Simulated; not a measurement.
C4H11B7: results and run times by method

C4H11B7 has 22 atoms, and is taken here with a charge of −1 and with spin multiplicity 2. A run at the PBE0-D4/def2-TZVP level (407 basis functions) finished in 42 s, on 4 threads of an Intel Xeon at 2.8 GHz.

Neighbour distances include: C–C 1.51 to 1.53 Å, B–C 1.63 to 1.73 Å, B–B 1.76 to 1.80 Å, C–H 1.10 Å. Single points, computed with an electronic-structure code. Settings: def2-TZVP (407 functions); unrestricted; no search from other starts. Hardware for each run: 4 threads of an Intel Xeon at 2.8 GHz.

Method      Energy (hartree)  Wall time  Notes
PBE-D4      −332.69905        17 s       started from an earlier run
PBE0-D4     −332.76556        42 s
r²SCANh-D4  −332.95748        45 s       started from an earlier run

No ratio to PBE-D4 is drawn for PBE0-D4 or r²SCANh-D4, because of different settings or a start from an earlier run. The highest filled level lies above zero in at least one run, where the extra charge is then held only by the finite basis.

The PBE0-D4 run was launched with:
    dft run in.yaml --threads 4 --pin off --events-out ev --progress --plain --max-ram 6963MiB

Times are wall-clock times, each measured once on a host shared with other jobs, which makes it rough. The times of the program are those of a development build of December 2026. The results hold for the settings shown, and need not be converged.
